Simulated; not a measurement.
# How long does CCSD(T) take for LiGeH3S?

LiGeH3S has 6 atoms, and is taken here as neutral and with spin multiplicity 1. A run at the CCSD(T)/def2-TZVPP level (151 basis functions) needed 22 s, on 2 threads of an Arm Neoverse V1. Every run below took under a minute.

Neighbour distances include: Ge–S 2.16 Å, Li–Ge 2.58 Å, Li–S 2.18 Å, Ge–H 1.54 to 1.61 Å. Single points, run with an electronic-structure code. Settings: def2-TZVPP (151 functions). Hardware for each run: 2 threads of an Arm Neoverse V1.

| Method | Energy (hartree) | Correlation energy (hartree) | HOMO–LUMO gap (eV) | Wall time | Notes |
| --- | --- | --- | --- | --- | --- |
| PBE-D4 | −2484.07895 | – | – | 1.4 s |  |
| r²SCAN-D4 | −2484.55252 | – | – | 4.1 s |  |
| B3LYP-D4 | −2484.67411 | – | – | 2.3 s |  |
| PBE0-D4 | −2484.17392 | – | 4.91 | 2.2 s |  |
| ωB97M-V | −2484.43656 | – | – | 8.5 s |  |
| CCSD(T) | −2482.70261 | −0.53308 | – | 22 s | 14 frozen orbitals |

At the same numerical settings on the same kind of machine, r²SCAN-D4 took about 2.9 times as long as PBE-D4, ωB97M-V about 6.1 times and CCSD(T) about 16 times.

The CCSD(T) run was launched with `dft run in.yaml --threads 2 --pin off --events-out ev --progress --plain --max-ram 4352MiB`.

Times are wall-clock times, each measured once on a shared host, where other jobs can slow it. The program was a development build of December 2026, and later builds may differ in speed. Unless noted, its times include a search for a lower state from other starts. The results hold for the settings shown, and need not be converged.
